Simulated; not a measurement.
Timings for LiTlF2: PBE, r²SCAN and more

The system is a periodic cell of composition LiTlF2. A run at the r²SCAN level (8 atoms, 8×4×4 k mesh) took 5.6 min, on 1 thread of an Intel Xeon at 2.6 GHz (Ice Lake). Every run below took under ten minutes.

Cell: 8 atoms, edges of 3.454, 6.127 and 7.805 Å, angles of 85.8°, 77.3° and 89.9°, 20.08 Å³ per atom. Single points, run with an electronic-structure code. Settings: an 8×4×4 k mesh; no spin polarisation. Each run used 1 thread of an Intel Xeon at 2.6 GHz (Ice Lake).

Method  Basis        Gap (eV)  Pressure (GPa)  Largest force (eV/Å)  Wall time  Notes
PBE     PAW, 420 eV  3.03      –               –                     29 s       started from an earlier run; also analysis of states
PBEsol  PAW, 420 eV  2.95      −1.8            0.168                 3.7 min    also forces, stress, bands on a path, DOS, Bader charges, populations and fields on a grid
r²SCAN  PAW, 500 eV  3.38      −1.7            0.109                 5.6 min    also forces, stress, bands on a path, DOS, Bader charges, populations and fields on a grid

No ratio to PBE is drawn for r²SCAN, since the runs differ in settings.

The r²SCAN run was launched with:
    dft run input.yaml --threads 1 --pin off --max-ram 2560MiB --backend cpu --events-out ev --progress --plain --runs-dir out

Each time is the wall time of a single run on a host shared with other jobs, which makes it rough. The program was a development build of December 2026, and later builds may differ in speed. Gaps are read on the k mesh, which can miss the band edges. The results hold for the settings shown, and need not be converged.
